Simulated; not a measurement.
# How long does CCSD(T) take for C2ClF5?

C2ClF5 has 8 atoms, and is taken here with a charge of +1 and with spin multiplicity 2. A run at the CCSD(T)/def2-TZVPP level (259 basis functions) took 61 s, on one NVIDIA H100 GPU and 2 threads of an AMD EPYC 7R13 (Zen 3).

Neighbour distances: C–Cl 1.75 Å, C–F 1.32 to 1.33 Å, C–C 1.55 Å. Single points, computed with an electronic-structure code. Settings: unrestricted.

| Method | Basis | Energy (hartree) | Correlation energy (hartree) | Wall time | Hardware | Notes |
| --- | --- | --- | --- | --- | --- | --- |
| PBE-D4 | def2-TZVPP (259 functions) | −1034.72249 | – | 40 s | 2 threads, AMD EPYC 7R13 (Zen 3) |  |
| r²SCAN-D4 | def2-TZVPP (259 functions) | −1035.17873 | – | 62 s | 2 threads, AMD EPYC 7R13 (Zen 3) |  |
| B3LYP-D4 | def2-TZVPP (259 functions) | −1035.44961 | – | 48 s | 2 threads, AMD EPYC 7R13 (Zen 3) |  |
| PBE0-D4 | def2-TZVPP (259 functions) | −1034.73260 | – | 53 s | 2 threads, AMD EPYC 7R13 (Zen 3) |  |
| ωB97M-V | def2-TZVPP (259 functions) | −1035.27667 | – | 2.0 min | 2 threads, AMD EPYC 7R13 (Zen 3) |  |
| B2PLYP | def2-TZVPP (259 functions) | −1034.97249 | – | 73 s | 2 threads, AMD EPYC 7R13 (Zen 3) | 12 frozen orbitals |
| MP2 | def2-QZVPP (469 functions) | −1034.14406 | −1.85575 | 20 s | 1 × NVIDIA H100 + 2 threads, AMD EPYC 7R13 (Zen 3) | 12 frozen orbitals |
| CCSD(T) | def2-TZVPP (259 functions) | −1034.03414 | −1.78358 | 61 s | 1 × NVIDIA H100 + 2 threads, AMD EPYC 7R13 (Zen 3) | 12 frozen orbitals |

No ratio to PBE-D4/def2-TZVPP is drawn for the higher levels, because of different hardware or settings or searches for a lower state.

The CCSD(T)/def2-TZVPP run was launched with `dft run in.yaml --threads 2 --pin off --events-out ev --progress --plain --max-ram 32768MiB --backend cuda --devices 0, --max-vram 18GiB`.

Each time is the wall time of a single run on a host shared with other jobs, which makes it rough. Other jobs may have used the GPU too. The program was a development build of December 2026, and later builds may differ in speed. Unless noted, its times include a search for a lower state from other starts. The results hold for the settings shown, and need not be converged.
